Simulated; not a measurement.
# SnSiNH6F at 2 levels of theory: results, times and hardware

SnSiNH6F has 10 atoms, and is taken here as neutral and with spin multiplicity 1. A run at the r²SCAN-D4/def2-SVP level (102 basis functions) took 1.4 s, on 2 threads of an Intel Xeon Platinum 8375C (Ice Lake).

Neighbour distances include: Sn–F 2.08 Å, Sn–N 2.60 Å, Si–N 1.76 Å, Sn–H 1.92 Å. Single points, run with an electronic-structure code. Each one ran with 2 threads of an Intel Xeon Platinum 8375C (Ice Lake).

| Method | Basis | Energy (hartree) | HOMO–LUMO gap (eV) | Wall time | Notes |
| --- | --- | --- | --- | --- | --- |
| r²SCAN-D4 | def2-SVP (102 functions) | −661.79556 | 3.61 | 1.4 s | no search from other starts; core potential |
| HF | STO-3G (52 functions) | −6404.12403 | – | 0.46 s |  |

No ratio is drawn from the two times, since the runs differ in settings.

The r²SCAN-D4/def2-SVP run was launched with `dft run input.yaml --threads 2 --pin off --max-ram 4350MiB --events-out events.jsonl --progress --plain --runs-dir runs`.

Times are wall-clock times, each measured once on a host shared with other jobs, which makes it rough. The times of the program are those of a development build of December 2026. Unless noted, its times include a search for a lower state from other starts. Results belong to these settings; their convergence is not shown here.
